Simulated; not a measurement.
# What PBE and r²SCAN cost for LuAl3N4

The system is a crystal of composition LuAl3N4. A run at the r²SCAN level (8 atoms, 12×12×2 k mesh) took 50 s, on 1 thread of an Intel Xeon at 2.5 GHz (Skylake/Cascade Lake). Every run below took under a minute.

Cell: 8 atoms, space group P3m1, edges of 3.204, 3.204 and 10.502 Å, angles of 90°, 90° and 120°, 11.67 Å³ per atom. Single points with forces and stress, run with an electronic-structure code. Settings: no spin polarisation. Each run used 1 thread of an Intel Xeon at 2.5 GHz (Skylake/Cascade Lake).
- PBE (plane waves to 420 eV with PAW; 6×6×2 mesh): 9.1 s; gap 2.87 eV, pressure 0.0 GPa, largest force 0.007 eV/Å
- r²SCAN (plane waves to 500 eV with PAW; 12×12×2 mesh): 50 s; gap 3.34 eV, pressure −4.1 GPa, largest force 0.159 eV/Å

No cost ratio is given, since the runs differ in settings.

The r²SCAN run was launched with `dft run input.yaml --threads 1 --pin off --max-ram 2560MiB --backend cpu --events-out ev --progress --plain --runs-dir out`.

Each time is the wall time of a single run on a host shared with other jobs, which makes it rough. The program was a development build of December 2026, and later builds may differ in speed. Gaps are read on the k mesh, which can miss the band edges. Results belong to these settings; their convergence is not shown here.
